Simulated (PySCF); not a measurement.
C6H13As at 2 levels of theory: results, times and hardware

C6H13As (SMILES CCCC=CC[AsH2]) has 20 atoms, and is taken here as neutral and with spin multiplicity 1. An NMR calculation at the PBE0/pcSseg-1 level (208 basis functions) took 31 s in PySCF, on 1 thread of an Arm Neoverse V2. Every run below took under a minute.

Neighbour distances: C–As 2.00 Å, C–C 1.34 to 1.53 Å, As–H 1.53 Å, C–H 1.10 to 1.11 Å. NMR calculations, run with PySCF 2.14.0 (with in-house routines). Settings: pcSseg-1 (208 functions); density fitting. Each one ran with 1 thread of an Arm Neoverse V2.

Method  Mean C shielding (ppm)  Mean H shielding (ppm)  HOMO–LUMO gap (eV)  Wall time  Notes
PBE0    120.5                   28.80                   6.93                31 s       continuum solvent, chloroform; also field gradients
WP04    107.7                   29.32                   5.96                27 s

No ratio is drawn from the two times, since the runs differ in settings.

Each time is the wall time of a single run on a host shared with other jobs, which makes it rough. Results belong to these settings; their convergence is not shown here.
